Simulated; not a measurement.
# C6H2F3 at 7 levels of theory: results, times and hardware

C6H2F3 (SMILES Fc1[c]c(F)c(F)cc1) has 11 atoms, and is taken here as neutral and with spin multiplicity 2. A run at the B2PLYP/def2-TZVPPD level needed 36 s, on 8 threads of an Arm Neoverse V2. Every run below took under five minutes.

Neighbour distances: C–F 1.33 Å, C–C 1.37 to 1.39 Å, C–H 1.08 Å. Single points, run with an electronic-structure code. Settings: def2-TZVPPD; unrestricted. Each one ran with 8 threads of an Arm Neoverse V2.

| Method | Energy (hartree) | Wall time | Notes |
| --- | --- | --- | --- |
| LDA | −525.50504 | 9.5 s |  |
| PBE-D4 | −528.92984 | 8.8 s |  |
| r²SCAN-D4 | −529.23829 | 14 s |  |
| B3LYP-D4 | −529.49741 | 12 s |  |
| PBE0-D4 | −528.93568 | 11 s |  |
| ωB97M-V | −529.33279 | 63 s |  |
| B2PLYP | −529.12486 | 36 s | 9 frozen orbitals |

No ratio to PBE-D4 is drawn for the higher levels, because of searches for a lower state.

The B2PLYP run was launched with `dft run input.yaml --threads 8 --pin off --max-ram 22528MiB --backend cpu --events-out ev --progress --plain --runs-dir out`.

Each time is the wall time of a single run on a shared host, where other jobs can slow it. The program was a development build of December 2026, and later builds may differ in speed. Unless noted, its times include a search for a lower state from other starts. The results hold for the settings shown, and need not be converged.
